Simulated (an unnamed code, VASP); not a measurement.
# How long does r²SCAN take for LaP?

The system is a crystal of composition LaP. A run at the r²SCAN level (2 atoms, 10×10×10 k mesh) needed 4.5 min in VASP, with 1 MPI rank on an AMD EPYC (Zen 5).

Cell: 2 atoms, space group P-6m2, edges of 4.130, 4.130 and 3.777 Å, angles of 90°, 90° and 120°, 27.90 Å³ per atom. Single points with forces, stress and fields on a grid, run with VASP 6.6.1. Settings: no spin polarisation. Each one ran with 1 MPI rank on an AMD EPYC (Zen 5).
- PBE (plane waves to 500 eV with PAW (La, P); 6×6×6 mesh): 19 s; gap 0.04 eV, pressure −0.1 GPa
- r²SCAN (plane waves to 550 eV with PAW (La, P); 10×10×10 mesh): 4.5 min; gap 0.05 eV, pressure 0.2 GPa

No ratio is drawn from the two times, since the runs differ in settings. The time of r²SCAN includes a first step with PBE, which took 49 s.

Starting cell: 2 atoms, space group P-6m2, edges of 4.192, 4.192 and 3.827 Å, angles of 90°, 90° and 120°, 29.13 Å³ per atom. Relaxation at fixed volume, run with the unnamed code. Further output: fields on a grid. Settings: plane waves to 500 eV with PAW; a 10×10×10 k mesh; no spin polarisation; r²SCAN. Result: gap 0.03 eV.

Each step of the r²SCAN (VASP) run was launched with `mpirun -np 1 vasp_std > vasp.out`.

Times are wall-clock times, each measured once on a shared host, where other jobs can slow it. The unnamed code was a development build of December 2026. Gaps are read on the k mesh, which can miss the band edges. The results hold for the settings shown, and need not be converged.
